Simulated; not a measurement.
# CH2ClFGe: results and run times by method

CH2ClFGe has 6 atoms, and is taken here as neutral and with spin multiplicity 1. A run at the r²SCAN-D4/def2-SVP level (88 basis functions) finished in 2.2 s, on 2 threads of an Intel Xeon at 2.5 GHz (Skylake/Cascade Lake). Every run below took under ten seconds.

Neighbour distances include: Ge–Cl 2.55 Å, Ge–C 1.82 Å, C–Cl 1.82 Å, F–H 0.94 Å. No bond of normal length joins CHClGe and HF, which come within 2.87 Å. Single points, computed with an electronic-structure code. Hardware for each run: 2 threads of an Intel Xeon at 2.5 GHz (Skylake/Cascade Lake).
- r²SCAN-D4 (def2-SVP, 88 functions; no search from other starts): 2.2 s; energy −2675.64519 hartree
- HF (STO-3G, 39 functions): 0.52 s; energy −2642.76690 hartree

No cost ratio is given, since the runs differ in settings.

The r²SCAN-D4/def2-SVP run was launched with `dft run input.yaml --threads 2 --pin off --max-ram 4350MiB --events-out events.jsonl --progress --plain --runs-dir runs`.

Times are wall-clock times, each measured once on a host shared with other jobs, which makes it rough. The times of the program are those of a development build of December 2026. Unless noted, its times include a search for a lower state from other starts. Results belong to these settings; their convergence is not shown here.
